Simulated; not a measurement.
# GeICl3 at 5 levels of theory: results, times and hardware

GeICl3 has 5 atoms, and is taken here as neutral and with spin multiplicity 3, which need not be its ground state. A run at the CCSD(T)/def2-SVP level (112 basis functions) took 64 s, on 2 threads of an Arm Neoverse V2. Every run below took under five minutes.

Neighbour distances: Ge–I 2.48 Å, Ge–Cl 2.13 Å. Single points, computed with an electronic-structure code. Settings: def2-TZVP (209 functions); unrestricted; no search from other starts; core potential. Each run used 2 threads of an AMD EPYC 7R13 (Zen 3).

| Method | Energy (hartree) | Wall time | Notes |
| --- | --- | --- | --- |
| PBE-D4 | −3754.51251 | 30 s | started from an earlier run |
| r²SCAN-D4 | −3755.40574 | 46 s | started from an earlier run |
| PBE0-D4 | −3754.68848 | 32 s |  |

No ratio to PBE-D4 is drawn for r²SCAN-D4 or PBE0-D4, because of different settings or a start from an earlier run.

Another geometry was used too. Neighbour distances: Ge–I 3.11 Å, Ge–Cl 2.17 to 2.25 Å. Single points, run with an electronic-structure code. Settings: unrestricted; core potential. Hardware for each run: 2 threads of an Arm Neoverse V2.

| Method | Basis | Energy (hartree) | Correlation energy (hartree) | Wall time | Notes |
| --- | --- | --- | --- | --- | --- |
| MP2 | def2-TZVPP (224 functions) | −3751.92802 | −1.27213 | 39 s | 28 frozen orbitals |
| CCSD(T) | def2-SVP (112 functions) | −3750.67064 | −0.76549 | 64 s | 28 frozen orbitals |

No cost ratio is given, since the runs differ in settings.

The CCSD(T)/def2-SVP run was launched with `dft run input.yaml --threads 2 --pin off --max-ram 5220MiB --events-out events.jsonl --progress --plain --runs-dir runs`.

Each time is the wall time of a single run on a shared host, where other jobs can slow it. The program was a development build of December 2026, and later builds may differ in speed. Unless noted, its times include a search for a lower state from other starts. Results belong to these settings; their convergence is not shown here.
